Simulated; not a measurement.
ScNbP2SO12: results and run times by method

The system is a periodic cell of composition ScNbP2SO12. A run at the r²SCAN level (34 atoms, 3×3×3 k mesh) finished in 5.8 min, on 1 thread of an Arm Neoverse V1. Every run below took under ten minutes.

Cell: 34 atoms, space group Cc, edges of 8.847, 8.847 and 9.201 Å, angles of 119.3°, 119.3° and 59.9°, 15.13 Å³ per atom. Single points with forces, stress, populations and field gradients, run with an electronic-structure code. Settings: a 3×3×3 k mesh; no spin polarisation. Each run used 1 thread of an Arm Neoverse V1.

Method  Basis        Gap (eV)  Pressure (GPa)  Largest force (eV/Å)  Wall time
PBE     PAW, 420 eV  2.52      −0.3            0.615                 2.9 min
r²SCAN  PAW, 500 eV  2.81      −4.6            0.526                 5.8 min

No cost ratio is given, since the runs differ in settings. The forces show that the atoms are well away from equilibrium.

The r²SCAN run was launched with:
    dft run input.yaml --threads 1 --pin off --max-ram 2560MiB --backend cpu --events-out ev --progress --plain --runs-dir out

Times are wall-clock times, each measured once on a shared host, where other jobs can slow it. The times of the program are those of a development build of December 2026. Gaps are read on the k mesh, which can miss the band edges. Results belong to these settings; their convergence is not shown here.
